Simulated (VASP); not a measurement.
The cost of calculations on Li2BSiSbO7

The system is a periodic cell of composition Li2BSiSbO7. A run at the r²SCAN level (24 atoms, 5×4×3 k mesh) needed 7.8 min in VASP, on one NVIDIA H100 GPU and 4 MPI ranks on an AMD EPYC 7R13 (Zen 3). Every run below took under ten minutes.

Cell: 24 atoms, space group P2_1/m, edges of 5.203, 6.468 and 9.010 Å, angles of 90°, 93.4° and 90°, 12.61 Å³ per atom. Single points with forces, stress and field gradients, run with VASP 6.6.1. Settings: a 5×4×3 k mesh; no spin polarisation.

Method  Basis                              Gap (eV)  Pressure (GPa)  Largest force (eV/Å)  Wall time  Hardware
PBE     PAW (B, Li_sv, O, Sb, Si), 650 eV  2.68      −0.9            0.153                 7.5 min    1 × NVIDIA H100 + 1 MPI rank, AMD EPYC 7R13 (Zen 3)
r²SCAN  PAW (B, Li_sv, O, Sb, Si), 720 eV  3.20      −5.6            0.561                 7.8 min    1 × NVIDIA H100 + 4 MPI ranks, AMD EPYC 7R13 (Zen 3)

No cost ratio is given, since the runs differ in hardware and settings. The time of r²SCAN includes a first step with PBE, which took 3.2 min. A busy host probably lengthened the run of PBE.

Each step of the r²SCAN run was launched with:
    mpirun -np 4 vasp_std > vasp.out

Each time is the wall time of a single run on a shared host, where other jobs can slow it. Other jobs may have used the GPU too. Gaps are read on the k mesh, which can miss the band edges. The results hold for the settings shown, and need not be converged.
